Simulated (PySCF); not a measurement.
# What LDA and PBE0 cost for C5H6ClNOSi

C5H6ClNOSi (SMILES [SiH3]Oc1ccc(Cl)nc1) has 15 atoms, and is taken here as neutral and with spin multiplicity 1. An NMR calculation at the PBE0/pcSseg-1 level (197 basis functions) finished in 31 s in PySCF, on 1 thread of an AMD EPYC 9R14 (Zen 4).

Neighbour distances include: C–Cl 1.72 Å, Si–O 1.63 Å, C–O 1.34 Å, C–N 1.32 Å. NMR calculations, computed with PySCF 2.14.0 (with in-house routines). Settings: density fitting. Each run used 1 thread of an AMD EPYC 9R14 (Zen 4).

| Method | Basis | Mean C shielding (ppm) | Mean H shielding (ppm) | HOMO–LUMO gap (eV) | Wall time | Notes |
| --- | --- | --- | --- | --- | --- | --- |
| LDA | def2-SVP (164 functions) | 56.5 | 24.87 | 3.88 | 20 s |  |
| PBE0 | pcSseg-1 (197 functions) | 43.5 | 25.29 | 5.88 | 31 s | also field gradients |

No cost ratio is given, since the runs differ in settings.

Times are wall-clock times, each measured once on a host shared with other jobs, which makes it rough. The results hold for the settings shown, and need not be converged.
